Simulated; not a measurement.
# The cost of calculations on Si16C15H

The system is a supercell of composition Si16C15H with a charge of +2 per cell. A run at the HSE06 level (32 atoms, 1×1×1 shifted k mesh) needed 42 s, on one NVIDIA H100 GPU and 2 threads of an AMD EPYC 7R13 (Zen 3), building on an earlier run. Every run below took under a minute.

Cell: 32 atoms, edges of 6.188, 6.188 and 10.129 Å, angles of 90°, 90° and 120°, 10.50 Å³ per atom. Single points with forces, computed with an electronic-structure code. Settings: spin-polarised; total moment held. Each run used one NVIDIA H100 GPU and 2 threads of an AMD EPYC 7R13 (Zen 3).

| Method | Basis | k mesh | Gap (eV) | Largest force (eV/Å) | Net moment (μB) | Wall time | Notes |
| --- | --- | --- | --- | --- | --- | --- | --- |
| LDA | PAW (an earlier set), 420 eV | 1×1×1 shifted | 0.41 | 0.219 | 1.00 | 17 s |  |
| PBE | PAW (an earlier set), 420 eV | 2×2×2 shifted | none | 1.197 | 1.00 | 20 s | started from an earlier run; also populations, field gradients and analysis of states |
| r²SCAN | PAW (an earlier set), 500 eV | 1×1×1 shifted | 1.10 | 0.142 | 1.00 | 25 s |  |
| HSE06 | PAW (an earlier set), 420 eV | 1×1×1 shifted | – | 0.234 | – | 42 s | started from an earlier run; also populations, field gradients and analysis of states |

No ratio to PBE is drawn for r²SCAN or HSE06, since the runs differ in settings. At one k point in this cell, the results of HSE06 may be off.

Each time is the wall time of a single run on a shared host, where other jobs can slow it. Other jobs may have used the GPU too. The program was a development build of December 2026, and later builds may differ in speed. With spin, its times can include a search for a lower state. Gaps lie between the cell's highest filled and lowest empty level on the k mesh. The 1×1×1 and 2×2×2 meshes are coarse, and a denser one would cost more. The results hold for the settings shown, and need not be converged.
